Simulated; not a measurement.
# How long does PBE0 take for B6P5H18?

B6P5H18 has 29 atoms, and is taken here with a charge of −1 and with spin multiplicity 3, which need not be its ground state. A run at the PBE0-D4/def2-SVP level (264 basis functions) took 66 s, on 4 threads of an Intel Xeon 6975P-C (Granite Rapids). Every run below took under five minutes.

Neighbour distances: B–P 1.95 to 1.99 Å, P–H 1.43 to 1.44 Å, B–H 1.23 Å. Single points, run with an electronic-structure code. Settings: def2-SVP (264 functions); unrestricted; no search from other starts. Each run used 4 threads of an Intel Xeon 6975P-C (Granite Rapids).

| Method | Energy (hartree) | Wall time | Notes |
| --- | --- | --- | --- |
| PBE-D4 | −1865.05947 | 24 s | started from an earlier run |
| PBE0-D4 | −1865.25773 | 66 s |  |

No ratio is drawn from the two times, since the runs differ in settings. The highest filled level lies above zero in at least one run, where the extra charge is then held only by the finite basis.

The PBE0-D4 run was launched with `dft run in.yaml --threads 4 --pin off --events-out ev --progress --plain --max-ram 6963MiB`.

Times are wall-clock times, each measured once on a shared host, where other jobs can slow it. The program was a development build of December 2026, and later builds may differ in speed. Results belong to these settings; their convergence is not shown here.
